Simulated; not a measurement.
# What HF and r²SCAN cost for C2H3FGeLi2

C2H3FGeLi2 has 9 atoms, and is taken here as neutral and with spin multiplicity 1. A run at the r²SCAN-D4/def2-SVP level (107 basis functions) took 1.8 s, on 2 threads of an Intel Xeon at 2.7 GHz. Every run below took under ten seconds.

Neighbour distances include: Ge–C 1.98 Å, Li–Ge 2.64 to 2.83 Å, C–C 1.35 Å, Li–F 1.62 Å. Single points, computed with an electronic-structure code. Hardware for each run: 2 threads of an Intel Xeon at 2.7 GHz.

| Method | Basis | Energy (hartree) | Wall time | Notes |
| --- | --- | --- | --- | --- |
| r²SCAN-D4 | def2-SVP (107 functions) | −2269.34649 | 1.8 s | no search from other starts |
| HF | STO-3G (46 functions) | −2240.93771 | 0.31 s |  |

No ratio is drawn from the two times, since the runs differ in settings.

The r²SCAN-D4/def2-SVP run was launched with `dft run input.yaml --threads 2 --pin off --max-ram 4350MiB --events-out events.jsonl --progress --plain --runs-dir runs`.

Each time is the wall time of a single run on a host shared with other jobs, which makes it rough. The times of the program are those of a development build of December 2026. Unless noted, its times include a search for a lower state from other starts. Results belong to these settings; their convergence is not shown here.
